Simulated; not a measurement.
# What PBEsol and r²SCAN cost for Ti3GaSn2

The system is a crystal of composition Ti3GaSn2. A relaxation of cell and atoms at the r²SCAN level (12 atoms, 12×12×2 k mesh) finished in 5.2 min, on 2 threads of an Arm Neoverse V2. Every run below took under ten minutes.

Starting cell: 12 atoms, space group P6_3/mmc, edges of 3.627, 3.627 and 21.378 Å, angles of 90°, 90° and 120°, 20.30 Å³ per atom. Relaxation of cell and atoms, run with an electronic-structure code. Settings: plane waves to 500 eV with PAW; a 12×12×2 k mesh; no spin polarisation. r²SCAN took 5.2 min on 2 threads of an Arm Neoverse V2. Result: relaxed volume 20.39 Å³/atom, no gap.

Starting cell: 12 atoms, space group P6_3/mmc, edges of 3.075, 3.075 and 26.880 Å, angles of 90°, 90° and 120°, 18.34 Å³ per atom. Relaxation of cell and atoms, computed with an electronic-structure code. Settings: plane waves to 420 eV with PAW; a 12×12×2 k mesh; no spin polarisation. PBEsol took 4.8 min on 2 threads of an Intel Xeon at 2.5 GHz (Skylake/Cascade Lake). Result: relaxed volume 18.37 Å³/atom, no gap.

The r²SCAN run was launched with `dft run input.yaml --threads 2 --pin off --max-ram 5120MiB --backend cpu --events-out ev --progress --plain --runs-dir out`.

Each time is the wall time of a single run on a host shared with other jobs, which makes it rough. The times of the program are those of a development build of December 2026. The results hold for the settings shown, and need not be converged.
